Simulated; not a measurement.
# How long does HSE06 take for In5Ga11N16?

The system is a periodic cell of composition In5Ga11N16. A run at the HSE06 level (64 atoms, 1×1×1 k mesh) finished in 3.8 min, on 7 threads of an Arm Neoverse V2. Every run below took under five minutes.

Cell: 64 atoms, space group P1, edges of 9.298 Å, angles of 90°, 12.56 Å³ per atom. Single point with forces, populations and analysis of states, computed with an electronic-structure code. Settings: plane waves to 420 eV with PAW; a 1×1×1 k mesh; no spin polarisation. HSE06 took 3.8 min on 7 threads of an Arm Neoverse V2. Result: gap 1.95 eV, largest force 0.128 eV/Å.

Starting cell: 64 atoms, space group P1, edges of 9.299 Å, angles of 90°, 12.56 Å³ per atom. Relaxation of the atoms and part of the cell, computed with an electronic-structure code. Further output: populations. Settings: plane waves to 420 eV with PAW; a 1×1×1 shifted k mesh; no spin polarisation; symmetry off. PBEsol took 76 s on 7 threads of an Arm Neoverse V2. Result: relaxed volume 12.56 Å³/atom, gap 2.09 eV.

Times are wall-clock times, each measured once on a shared host, where other jobs can slow it. The times of the program are those of a development build of December 2026. Gaps are read on the k mesh, which can miss the band edges. Results belong to these settings; their convergence is not shown here.
